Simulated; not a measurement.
# Ti3 at 7 levels of theory: results, times and hardware

Ti3 has 3 atoms, and is taken here as neutral and with spin multiplicity 3, which need not be its ground state. A run at the RPA@PBE/def2-TZVP level (135 basis functions) finished in 13 s, on 4 threads of an Arm Neoverse V1, building on an earlier run. Every run below took under five minutes.

Neighbour distances: Ti–Ti 2.48 to 2.64 Å. Single points, run with an electronic-structure code. Settings: unrestricted; no search from other starts. Each one ran with 4 threads of an Arm Neoverse V1.

| Method | Basis | Energy (hartree) | Correlation energy (hartree) | Wall time | Notes |
| --- | --- | --- | --- | --- | --- |
| PBE-D4 | def2-TZVP (135 functions) | −2547.52545 | – | 17 s | started from an earlier run |
| r²SCAN-D4 | def2-TZVP (135 functions) | −2548.06610 | – | 1.7 min | started from an earlier run |
| HF | STO-3G (54 functions) | −2518.89201 | – | 2.0 s |  |
| B3LYP-D4 | def2-TZVP (135 functions) | −2548.18883 | – | 34 s | started from an earlier run |
| PBE0-D4 | def2-TZVP (135 functions) | −2547.53211 | – | 28 s | started from an earlier run |
| ωB97M-V | def2-TZVP (135 functions) | −2547.93364 | – | 2.8 min | started from an earlier run |
| RPA@PBE | def2-TZVP (135 functions) | −2546.46519 | −1.80382 | 13 s | 15 frozen orbitals; started from an earlier run |

No ratio to PBE-D4/def2-TZVP is drawn for the higher levels, because of a start from an earlier run. ⟨S²⟩ of the unrestricted determinant reaches 4.98, against 2.00 for a pure spin state.

The RPA@PBE/def2-TZVP run was launched with `dft run in.yaml --threads 4 --pin off --events-out ev --progress --plain --max-ram 3916MiB`.

Each time is the wall time of a single run on a host shared with other jobs, which makes it rough. The program was a development build of December 2026, and later builds may differ in speed. The results hold for the settings shown, and need not be converged.
